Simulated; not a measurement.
# How long does r²SCAN take for CsGeI3?

The system is a crystal of composition CsGeI3. A relaxation of cell and atoms at the r²SCAN+rVV10 level (10 atoms, 4×4×4 k mesh) took 44 s, on 4 threads of an Intel Xeon 6975P-C (Granite Rapids).

Starting cell: 10 atoms, space group Pm-3m, edges of 8.266 Å, angles of 60°, 39.94 Å³ per atom. Relaxation of cell and atoms, computed with an electronic-structure code. Further output: fields on a grid. Settings: plane waves to 500 eV with PAW; a 4×4×4 k mesh; no spin polarisation. r²SCAN+rVV10 took 44 s on 4 threads of an Intel Xeon 6975P-C (Granite Rapids). Result: relaxed volume 40.63 Å³/atom, gap 0.46 eV.

Starting cell: 10 atoms, space group Fm-3m, edges of 8.602 Å, angles of 60°, 45.01 Å³ per atom. Relaxation of cell and atoms, computed with an electronic-structure code. Further output: fields on a grid. Settings: plane waves to 420 eV with PAW; a 4×4×4 k mesh; no spin polarisation. PBEsol took 23 s on 4 threads of an Intel Xeon 6975P-C (Granite Rapids). Result: relaxed volume 39.94 Å³/atom, gap 0.32 eV.

The r²SCAN+rVV10 run was launched with `dft run input.yaml --threads 4 --pin off --max-ram 4608MiB --backend cpu --events-out ev --progress --plain --runs-dir out`.

Times are wall-clock times, each measured once on a shared host, where other jobs can slow it. The program was a development build of December 2026, and later builds may differ in speed. Gaps are read on the k mesh, which can miss the band edges. Results belong to these settings; their convergence is not shown here.
